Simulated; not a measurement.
# What HF and r²SCAN cost for CH3BeITe

CH3BeITe has 7 atoms, and is taken here as neutral and with spin multiplicity 1. A run at the r²SCAN-D4/def2-SVP level (90 basis functions) finished in 7.5 s, on 1 thread of an AMD EPYC (Zen 3). Every run below took under ten seconds.

Neighbour distances include: C–I 2.17 Å, C–Te 2.18 Å, Be–I 2.45 Å, Be–Te 2.28 Å. Single points, computed with an electronic-structure code. Hardware for each run: 1 thread of an AMD EPYC (Zen 3).

| Method | Basis | Energy (hartree) | Wall time | Notes |
| --- | --- | --- | --- | --- |
| r²SCAN-D4 | def2-SVP (90 functions) | −620.50977 | 7.5 s | no search from other starts; core potential |
| HF | STO-3G (67 functions) | −13451.46848 | 6.3 s |  |

No ratio is drawn from the two times, since the runs differ in settings. A busy host probably lengthened the run of HF/STO-3G.

The r²SCAN-D4/def2-SVP run was launched with `dft run input.yaml --threads 1 --pin off --max-ram 2610MiB --events-out events.jsonl --progress --plain --runs-dir runs`.

Times are wall-clock times, each measured once on a host shared with other jobs, which makes it rough. The program was a development build of December 2026, and later builds may differ in speed. Unless noted, its times include a search for a lower state from other starts. The results hold for the settings shown, and need not be converged.
